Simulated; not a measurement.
How long does HSE06 take for Mg15CdO16?

The system is a periodic cell of composition Mg15CdO16. A run at the HSE06+SOC level (128 atoms, 1×1×1 k mesh) took 7.5 min, on one NVIDIA GB300 GPU and 8 threads of an Arm Neoverse V2. Every run below took under ten minutes.

Cell: 128 atoms, space group Cm, edges of 12.032 Å, angles of 60°, 9.62 Å³ per atom. Single point with forces, populations and analysis of states, run with an electronic-structure code. Settings: plane waves to 420 eV with PAW; a 1×1×1 k mesh; noncollinear spin. HSE06+SOC took 7.5 min on one NVIDIA GB300 GPU and 8 threads of an Arm Neoverse V2. Result: gap 5.21 eV, largest force 0.108 eV/Å.

Starting cell: 128 atoms, space group P1, edges of 12.001 Å, angles of 60°, 9.55 Å³ per atom. Relaxation of the atoms and part of the cell, computed with an electronic-structure code. Further output: populations. Settings: plane waves to 420 eV with PAW; a 1×1×1 shifted k mesh; no spin polarisation. PBEsol took 11 s on one NVIDIA GB300 GPU and 8 threads of an Arm Neoverse V2. Result: relaxed volume 9.62 Å³/atom, gap 4.07 eV.

The HSE06+SOC run was launched with:
    dft run in.yaml --threads 8 --pin off --max-ram 118750MiB --runs-dir r --events-out ev --progress --plain --backend cuda --devices 0,

Each time is the wall time of a single run on a shared host, where other jobs can slow it. Other jobs may have used the GPU too. The program was a development build of December 2026, and later builds may differ in speed. With spin, its times can include a search for a lower state. Gaps are read on the k mesh, which can miss the band edges. The results hold for the settings shown, and need not be converged.
